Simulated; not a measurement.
# How long does r²SCAN take for YbRhIn5?

The system is a periodic cell of composition YbRhIn5. A run at the r²SCAN level (28 atoms, 3×3×3 k mesh) finished in 23 s, on 8 threads of an Intel Xeon 6975P-C (Granite Rapids). Every run below took under a minute.

Cell: 28 atoms, space group P4/mmm, edges of 9.349, 9.349 and 10.023 Å, angles of 117.8°, 117.8° and 90°, 23.52 Å³ per atom. Single point with forces, stress and fields on a grid, computed with an electronic-structure code. Settings: plane waves to 420 eV with PAW; a 3×3×3 k mesh; no spin polarisation. PBE took 18 s on 8 threads of an Intel Xeon Platinum 8259CL (Cascade Lake). Result: no gap, pressure 0.0 GPa, largest force 0.014 eV/Å.

Another cell: 28 atoms, space group P4/mmm, edges of 9.241, 9.241 and 9.910 Å, angles of 117.8°, 117.8° and 90°, 22.72 Å³ per atom. Single point with forces, stress and fields on a grid, run with an electronic-structure code. Settings: plane waves to 500 eV with PAW; a 3×3×3 k mesh; no spin polarisation. r²SCAN took 23 s on 8 threads of an Intel Xeon 6975P-C (Granite Rapids). Result: no gap, pressure −0.1 GPa, largest force 0.030 eV/Å.

The r²SCAN run was launched with `dft run input.yaml --threads 8 --pin off --max-ram 14336MiB --backend cpu --events-out ev --progress --plain --runs-dir out`.

Each time is the wall time of a single run on a host shared with other jobs, which makes it rough. The program was a development build of December 2026, and later builds may differ in speed. The results hold for the settings shown, and need not be converged.
